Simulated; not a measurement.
C4H10AlNO at 3 levels of theory: results, times and hardware

C4H10AlNO (SMILES CC1C=[CH][AlH-]([NH3+])[O]1) has 17 atoms, and is taken here as neutral and with spin multiplicity 1. A run at the CCSD(T)/def2-SVP level (152 basis functions) needed 36 s, on 4 threads of an Arm Neoverse V1. Every run below took under a minute.

Neighbour distances include: Al–O 1.77 Å, Al–N 2.08 Å, Al–C 1.96 Å, C–O 1.41 Å. Single points, run with an electronic-structure code. Each one ran with 4 threads of an Arm Neoverse V1.

Method   Basis                       Energy (hartree)  Correlation energy (hartree)  Wall time  Notes
MP2      def2-TZVPP (368 functions)  −529.91607        −1.20800                      11 s       11 frozen orbitals
CCSD(T)  def2-SVP (152 functions)    −529.37133        −1.07657                      36 s       11 frozen orbitals

No ratio is drawn from the two times, since the runs differ in settings.

Another geometry was used too. Neighbour distances include: Al–O 1.70 Å, Al–N 2.08 Å, Al–C 1.99 Å, C–O 1.40 Å. Single point, computed with an electronic-structure code. Settings: def2-SVP (152 functions); no search from other starts. r²SCAN-D4 took 2.2 s on 4 threads of an Arm Neoverse V1. Result: energy −530.42098 hartree.

The CCSD(T)/def2-SVP run was launched with:
    dft run input.yaml --threads 4 --pin off --max-ram 7830MiB --events-out events.jsonl --progress --plain --runs-dir runs

Each time is the wall time of a single run on a shared host, where other jobs can slow it. The program was a development build of December 2026, and later builds may differ in speed. Unless noted, its times include a search for a lower state from other starts. The results hold for the settings shown, and need not be converged.
